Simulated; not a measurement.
# CH7N2: results and run times by method

CH7N2 (SMILES NC[NH3+]) has 10 atoms, and is taken here with a charge of +1 and with spin multiplicity 1. A run at the CCSD(T)/def2-TZVP level (135 basis functions) finished in 48 s, on 1 thread of an AMD EPYC (Zen 3). Every run below took under a minute.

Neighbour distances: C–N 1.38 to 1.62 Å, N–H 1.02 to 1.04 Å, C–H 1.11 Å. Single points, run with an electronic-structure code. Each run used 1 thread of an AMD EPYC (Zen 3).
- PBE0 (def2-TZVPD, 174 functions; also forces): 10 s; energy −151.45828 hartree, HOMO–LUMO gap 7.82 eV
- CCSD(T) (def2-TZVP, 135 functions; 3 frozen orbitals): 48 s; energy −151.31468 hartree, correlation energy −0.64298 hartree

No ratio is drawn from the two times, since the runs differ in settings.

Another geometry was used too. Neighbour distances: C–N 1.35 to 1.66 Å, N–H 1.01 to 1.02 Å, C–H 1.09 Å. Single point, run with an electronic-structure code. Settings: def2-SVP (77 functions); no search from other starts. r²SCAN-D4 took 3.9 s on 1 thread of an AMD EPYC (Zen 3). Result: energy −151.37172 hartree.

The CCSD(T)/def2-TZVP run was launched with `dft run input.yaml --threads 1 --pin off --max-ram 2610MiB --events-out events.jsonl --progress --plain --runs-dir runs`.

Times are wall-clock times, each measured once on a shared host, where other jobs can slow it. The times of the program are those of a development build of December 2026. Unless noted, its times include a search for a lower state from other starts. Results belong to these settings; their convergence is not shown here.
